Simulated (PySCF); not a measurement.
# How long does PBE0 take for C4H8GeO4?

C4H8GeO4 (SMILES CC(=O)OC1C[O][GeH2][O]1) has 17 atoms, and is taken here as neutral and with spin multiplicity 1. An NMR calculation at the PBE0/pcSseg-1 level (217 basis functions) finished in 78 s in PySCF, on 1 thread of an Arm Neoverse N1. Every run below took under five minutes.

Neighbour distances include: Ge–O 1.79 to 1.80 Å, C–O 1.20 to 1.44 Å, C–C 1.50 to 1.54 Å, Ge–H 1.53 Å. NMR calculations, run with PySCF 2.14.0 (with in-house routines). Settings: pcSseg-1 (217 functions); density fitting. Hardware for each run: 1 thread of an Arm Neoverse N1.

| Method | Mean C shielding (ppm) | Mean H shielding (ppm) | HOMO–LUMO gap (eV) | Wall time | Notes |
| --- | --- | --- | --- | --- | --- |
| B97-2 | 92.7 | 27.45 | 7.57 | 78 s |  |
| PBE0 | 91.4 | 27.17 | 8.12 | 78 s | continuum solvent, acetonitrile |

No cost ratio is given, since the runs differ in settings.

Each time is the wall time of a single run on a host shared with other jobs, which makes it rough. Results belong to these settings; their convergence is not shown here.
